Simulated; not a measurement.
# C4H6OSi at 3 levels of theory: results, times and hardware

C4H6OSi (SMILES OC1=CC=C[SiH2]1) has 12 atoms, and is taken here as neutral and with spin multiplicity 1. A run at the CCSD(T)/def2-SVP level (118 basis functions) finished in 7.8 s, on 2 threads of an Intel Xeon 6975P-C (Granite Rapids). Every run below took under ten seconds.

Neighbour distances include: Si–C 1.86 to 1.91 Å, C–O 1.35 Å, C–C 1.35 to 1.47 Å, Si–H 1.50 Å. Single points, computed with an electronic-structure code. Hardware for each run: 2 threads of an Intel Xeon 6975P-C (Granite Rapids).

| Method | Basis | Energy (hartree) | Correlation energy (hartree) | Wall time | Notes |
| --- | --- | --- | --- | --- | --- |
| MP2 | def2-TZVPP (281 functions) | −519.79913 | −0.98603 | 7.5 s | 10 frozen orbitals |
| CCSD(T) | def2-SVP (118 functions) | −519.32645 | −0.88087 | 7.8 s | 10 frozen orbitals |

No cost ratio is given, since the runs differ in settings.

Another geometry was used too. Neighbour distances include: Si–C 1.87 to 1.91 Å, C–O 1.36 Å, C–C 1.34 to 1.45 Å, Si–H 1.46 Å. Single point, run with an electronic-structure code. Settings: def2-SVP (118 functions); no search from other starts. r²SCAN-D4 took 1.3 s on 2 threads of an Intel Xeon 6975P-C (Granite Rapids). Result: energy −520.28234 hartree, HOMO–LUMO gap 3.10 eV.

The CCSD(T)/def2-SVP run was launched with `dft run input.yaml --threads 2 --pin off --max-ram 5220MiB --events-out events.jsonl --progress --plain --runs-dir runs`.

Each time is the wall time of a single run on a shared host, where other jobs can slow it. The times of the program are those of a development build of December 2026. Unless noted, its times include a search for a lower state from other starts. Results belong to these settings; their convergence is not shown here.
